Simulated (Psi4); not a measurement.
# What HF and MP2 cost for AlH2SeF

AlH2SeF (SMILES [F][AlH][SeH]) has 5 atoms, and is taken here as neutral and with spin multiplicity 3, which need not be its ground state. A run at the MP2/aug-cc-pVDZ level (104 basis functions) needed 26 s in Psi4, on 1 thread of an Intel Xeon 6975P-C (Granite Rapids). Every run below took under five minutes.

Neighbour distances: Al–Se 2.30 Å, Al–F 1.65 Å, Se–H 1.47 Å, Al–H 1.57 Å. Single points, computed with Psi4 1.11. Settings: aug-cc-pVDZ (104 functions); unrestricted.
- HF (also forces): 48 s on 1 thread of an Intel Xeon 6975P-C (Granite Rapids); energy −2742.23909 hartree, dipole 3.39 D
- ωB97M-V: 2.9 min on 1 thread of an Intel Xeon Platinum 8488C (Sapphire Rapids); energy −2744.71957 hartree, dipole 3.69 D
- B2PLYP (15 frozen orbitals; density fitting for correlation): 44 s on 1 thread of an Intel Xeon Platinum 8488C (Sapphire Rapids); energy −2744.32848 hartree
- MP2 (15 frozen orbitals): 26 s on 1 thread of an Intel Xeon 6975P-C (Granite Rapids); energy −2742.65213 hartree, correlation energy −0.41305 hartree

No ratio to HF is drawn for ωB97M-V, B2PLYP or MP2, since the runs differ in hardware or settings.

The MP2 run was launched with `python run.py`.

Times are wall-clock times, each measured once on a host shared with other jobs, which makes it rough. Results belong to these settings; their convergence is not shown here.
